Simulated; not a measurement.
# What PBE and CCSD(T) cost for B2H

B2H has 3 atoms, and is taken here with a charge of −1 and with spin multiplicity 1. A run at the CCSD(T)/def2-TZVPD level (83 basis functions) took 0.80 s, on 4 threads of an Arm Neoverse V2, building on an earlier run.

Neighbour distances: B–B 1.52 Å, B–H 1.18 Å. Single points, run with an electronic-structure code. Settings: def2-TZVPD (83 functions). Each one ran with 4 threads of an Arm Neoverse V2.

| Method | Energy (hartree) | Correlation energy (hartree) | HOMO–LUMO gap (eV) | Wall time | Notes |
| --- | --- | --- | --- | --- | --- |
| PBE-D4 | −50.01969 | – | – | 0.50 s | no search from other starts; started from an earlier run |
| r²SCAN-D4 | −50.06383 | – | – | 2.2 s | no search from other starts; started from an earlier run |
| PBE0-D4 | −50.02881 | – | 1.37 | 2.9 s |  |
| CCSD(T) | −49.96879 | −0.21898 | – | 0.80 s | 2 frozen orbitals; no search from other starts; started from an earlier run |

No ratio to PBE-D4 is drawn for r²SCAN-D4, PBE0-D4 or CCSD(T), because of different settings or a start from an earlier run. The highest filled level lies above zero in at least one run, where the extra charge is then held only by the finite basis.

The CCSD(T) run was launched with `dft run in.yaml --threads 4 --pin off --events-out ev --progress --plain --max-ram 3916MiB`.

Times are wall-clock times, each measured once on a host shared with other jobs, which makes it rough. The program was a development build of December 2026, and later builds may differ in speed. Unless noted, its times include a search for a lower state from other starts. The results hold for the settings shown, and need not be converged.
